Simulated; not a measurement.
# The cost of calculations on C6H19N3OTi

C6H19N3OTi has 30 atoms, and is taken here with a charge of −1 and with spin multiplicity 2. A run at the PBE0-D4/def2-TZVP level (469 basis functions) took 7.5 s, on one NVIDIA H100 GPU and 2 threads of an AMD EPYC 7R13 (Zen 3).

Neighbour distances include: Ti–O 1.83 Å, Ti–N 1.90 to 1.91 Å, Ti–C 2.83 to 2.90 Å, C–N 1.44 to 1.45 Å. Single points, computed with an electronic-structure code. Settings: def2-TZVP (469 functions); unrestricted; no search from other starts; density fitting. Each run used one NVIDIA H100 GPU and 2 threads of an AMD EPYC 7R13 (Zen 3).

| Method | Energy (hartree) | Wall time | Notes |
| --- | --- | --- | --- |
| PBE-D4 | −1328.50062 | 10 s | started from an earlier run |
| revPBE-D4 | −1329.13983 | 6.5 s | started from an earlier run |
| PBE0-D4 | −1328.55130 | 7.5 s |  |

No ratio to PBE-D4 is drawn for PBE0-D4, since the runs differ in settings. The highest filled level lies above zero in at least one run, where the extra charge is then held only by the finite basis.

Another geometry was used too. Neighbour distances include: Ti–O 1.83 Å, Ti–N 1.89 Å, Ti–C 2.83 to 2.87 Å, C–N 1.44 Å. Single point with forces, run with an electronic-structure code. Settings: ANO-RCC-VTZP (625 functions); unrestricted; density fitting. r²SCAN+rVV10 took 45 s on one NVIDIA H100 GPU and 11 threads of an AMD EPYC 7R13 (Zen 3). Result: energy −1333.48401 hartree.

The PBE0-D4/def2-TZVP run was launched with `dft run in.yaml --threads 2 --pin off --events-out ev --progress --plain --max-ram 22528MiB --backend cuda --devices 0, --max-vram 18GiB`.

Times are wall-clock times, each measured once on a shared host, where other jobs can slow it. Other jobs may have used the GPU too. The program was a development build of December 2026, and later builds may differ in speed. Unless noted, its times include a search for a lower state from other starts. The results hold for the settings shown, and need not be converged.
